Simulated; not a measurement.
# What PBE and HSE06 cost for W18AsS35

The system is a supercell of composition W18AsS35 with a charge of −1 per cell. A run at the HSE06 level (54 atoms, 1×1×1 shifted k mesh) finished in 18 s, on one NVIDIA H100 GPU and 2 threads of an AMD EPYC 7R13 (Zen 3), building on an earlier run. Every run below took under a minute.

Cell: 54 atoms, edges of 9.381, 9.381 and 12.165 Å, angles of 90°, 90° and 120°, 17.17 Å³ per atom. Single points with forces, computed with an electronic-structure code. Settings: a 1×1×1 shifted k mesh; no spin polarisation. Hardware for each run: one NVIDIA H100 GPU and 2 threads of an AMD EPYC 7R13 (Zen 3).
- PBE (plane waves to 550 eV with PAW (an earlier set)): 2.6 s; gap 1.62 eV, largest force 0.010 eV/Å
- r²SCAN (plane waves to 500 eV with PAW (an earlier set)): 2.5 s; gap 1.76 eV, largest force 0.509 eV/Å
- HSE06 (plane waves to 420 eV with PAW (an earlier set); started from an earlier run; also populations and analysis of states): 18 s; largest force 0.615 eV/Å

No ratio to PBE is drawn for r²SCAN or HSE06, since the runs differ in settings. At one k point in this cell, the results of HSE06 may be off.

Times are wall-clock times, each measured once on a shared host, where other jobs can slow it. Other jobs may have used the GPU too. The times of the program are those of a development build of December 2026. Gaps lie between the cell's highest filled and lowest empty level on the k mesh. The 1×1×1 mesh is coarse, and a denser one would cost more. Results belong to these settings; their convergence is not shown here.
